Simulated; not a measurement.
# What LDA and HSE06 cost for Si63S

The system is a supercell of composition Si63S. A run at the HSE06 level (64 atoms, 2×2×2 shifted k mesh) finished in 2.6 min, on 8 threads of an Intel Xeon 6975P-C (Granite Rapids). Every run below took under five minutes.

Cell: 64 atoms, edges of 10.862 Å, angles of 90°, 20.02 Å³ per atom. Single points with forces and field gradients, computed with an electronic-structure code. Settings: a 2×2×2 shifted k mesh; no spin polarisation.

| Method | Basis | Gap (eV) | Largest force (eV/Å) | Wall time | Hardware |
| --- | --- | --- | --- | --- | --- |
| LDA | PAW, 420 eV | 0.38 | 0.011 | 14 s | 8 threads, AMD EPYC (Zen 3) |
| r²SCAN | PAW, 500 eV | 0.44 | 0.037 | 25 s | 8 threads, AMD EPYC (Zen 3) |
| HSE06 | PAW, 420 eV | 0.54 | 0.016 | 2.6 min | 8 threads, Intel Xeon 6975P-C (Granite Rapids) |

No ratio to LDA is drawn for r²SCAN or HSE06, since the runs differ in hardware or settings. The gap is 0.16 eV wider with HSE06 than with LDA.

The HSE06 run was launched with `dft run input.yaml --threads 8 --pin off --max-ram 24576MiB --backend cpu --events-out ev --progress --plain --runs-dir out`.

Times are wall-clock times, each measured once on a host shared with other jobs, which makes it rough. The times of the program are those of a development build of December 2026. Gaps lie between the cell's highest filled and lowest empty level on the k mesh. Results belong to these settings; their convergence is not shown here.
